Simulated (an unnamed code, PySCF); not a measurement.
# How long does CCSD(T) take for C5H5NO2?

C5H5NO2 (SMILES C=C(CC#N)C(=O)O) has 13 atoms, and is taken here as neutral and with spin multiplicity 1. A run at the CCSD(T)/def2-SVP level (137 basis functions) needed 33 s in the unnamed code, on 4 threads of an Arm Neoverse V1.

Neighbour distances include: C–O 1.21 to 1.35 Å, C–N 1.16 Å, C–C 1.34 to 1.52 Å, O–H 0.97 Å. Single points, computed with the unnamed code. Each run used 4 threads of an Arm Neoverse V1.

| Method | Basis | Energy (hartree) | Correlation energy (hartree) | HOMO–LUMO gap (eV) | Dipole (D) | Wall time | Notes |
| --- | --- | --- | --- | --- | --- | --- | --- |
| PBE0 | def2-SVPD (206 functions) | −397.99943 | – | 6.54 | 3.05 | 5.4 s | also forces |
| MP2 | def2-TZVPP (318 functions) | −398.01449 | −1.43777 | – | – | 8.7 s | 8 frozen orbitals |
| CCSD(T) | def2-SVP (137 functions) | −397.36677 | −1.25123 | – | – | 33 s | 8 frozen orbitals |

No ratio to PBE0/def2-SVPD is drawn for MP2/def2-TZVPP or CCSD(T)/def2-SVP, since the runs differ in settings.

Another geometry was used too. Neighbour distances include: C–O 1.21 to 1.34 Å, C–N 1.14 Å, C–C 1.33 to 1.51 Å, O–H 0.97 Å. NMR calculations, run with PySCF 2.14.0 (with in-house routines). Settings: density fitting. Each run used 1 thread of an Arm Neoverse V2.

| Method | Basis | Mean C shielding (ppm) | Mean H shielding (ppm) | HOMO–LUMO gap (eV) |
| --- | --- | --- | --- | --- |
| B97-D | 6-31++G** (174 functions) | 88.4 | 26.53 | 4.24 |
| mPW1PW91 | Sadlej pVTZ (237 functions) | 81.8 | 26.38 | 6.64 |

Another geometry was used too. Neighbour distances include: C–O 1.20 to 1.34 Å, C–N 1.14 Å, C–C 1.33 to 1.51 Å, O–H 0.97 Å. Single point, computed with the unnamed code. Settings: def2-SVP (137 functions); no search from other starts. r²SCAN-D4 took 1.9 s on 4 threads of an Arm Neoverse V1. Result: energy −398.20527 hartree.

The CCSD(T)/def2-SVP run was launched with `dft run input.yaml --threads 4 --pin off --max-ram 7830MiB --events-out events.jsonl --progress --plain --runs-dir runs`.

Each time is the wall time of a single run on a host shared with other jobs, which makes it rough. The unnamed code was a development build of December 2026, and later builds may differ in speed. Unless noted, its times include a search for a lower state from other starts. Results belong to these settings; their convergence is not shown here.
